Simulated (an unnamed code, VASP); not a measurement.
# The cost of calculations on CsSc3F10

The system is a periodic cell of composition CsSc3F10. A run at the r²SCAN level (28 atoms, 3×3×4 k mesh) took 1.7 min in the unnamed code, on 1 thread of an Intel Xeon Platinum 8488C (Sapphire Rapids).

Cell: 28 atoms, space group Pmma, edges of 8.127, 7.593 and 6.831 Å, angles of 90°, 15.05 Å³ per atom. Single points with forces and stress, run with the unnamed code. Settings: no spin polarisation.
- PBE (plane waves to 420 eV with PAW; 2×2×4 mesh): 53 s on 1 thread of an AMD EPYC 7R43 (Zen 3); gap 5.52 eV, pressure 2.3 GPa, largest force 0.124 eV/Å
- r²SCAN (plane waves to 500 eV with PAW; 3×3×4 mesh; also populations, fields on a grid and field gradients): 1.7 min on 1 thread of an Intel Xeon Platinum 8488C (Sapphire Rapids); gap 6.20 eV, pressure −0.6 GPa, largest force 0.095 eV/Å

No ratio is drawn from the two times, since the runs differ in hardware and settings.

The cell is the same as above. Single point with forces, stress and field gradients, run with VASP 6.6.1. Settings: plane waves to 580 eV with PAW (Cs_sv, F, Sc_sv); a 3×3×4 k mesh; no spin polarisation. r²SCAN result: gap 6.22 eV, pressure 0.1 GPa, largest force 0.084 eV/Å.

The r²SCAN (unnamed code) run was launched with `dft run input.yaml --threads 1 --pin off --max-ram 2560MiB --backend cpu --events-out ev --progress --plain --runs-dir out`.

Each time is the wall time of a single run on a shared host, where other jobs can slow it. The unnamed code was a development build of December 2026, and later builds may differ in speed. Gaps are read on the k mesh, which can miss the band edges. Results belong to these settings; their convergence is not shown here.
